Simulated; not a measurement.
What PBE and PBE0 cost for BH4O4

BH4O4 has 9 atoms, and is taken here with a charge of −1 and with spin multiplicity 3, which need not be its ground state. A run at the PBE0-D4/def2-TZVPD level (233 basis functions) finished in 24 s, on 2 threads of an Arm Neoverse V2.

Neighbour distances: B–O 1.48 Å, O–H 0.96 Å. Single points, run with an electronic-structure code. Settings: def2-TZVPD (233 functions); unrestricted; no search from other starts. Hardware for each run: 2 threads of an Arm Neoverse V2.

Method     Energy (hartree)  Wall time  Notes
PBE-D4     −328.00663        7.0 s      started from an earlier run
r²SCAN-D4  −328.18313        24 s       started from an earlier run
PBE0-D4    −327.97754        24 s

No ratio to PBE-D4 is drawn for r²SCAN-D4 or PBE0-D4, because of different settings or a start from an earlier run. The highest filled level lies above zero in at least one run, where the extra charge is then held only by the finite basis.

The PBE0-D4 run was launched with:
    dft run in.yaml --threads 2 --pin off --events-out ev --progress --plain --max-ram 4352MiB

Each time is the wall time of a single run on a host shared with other jobs, which makes it rough. The times of the program are those of a development build of December 2026. Results belong to these settings; their convergence is not shown here.
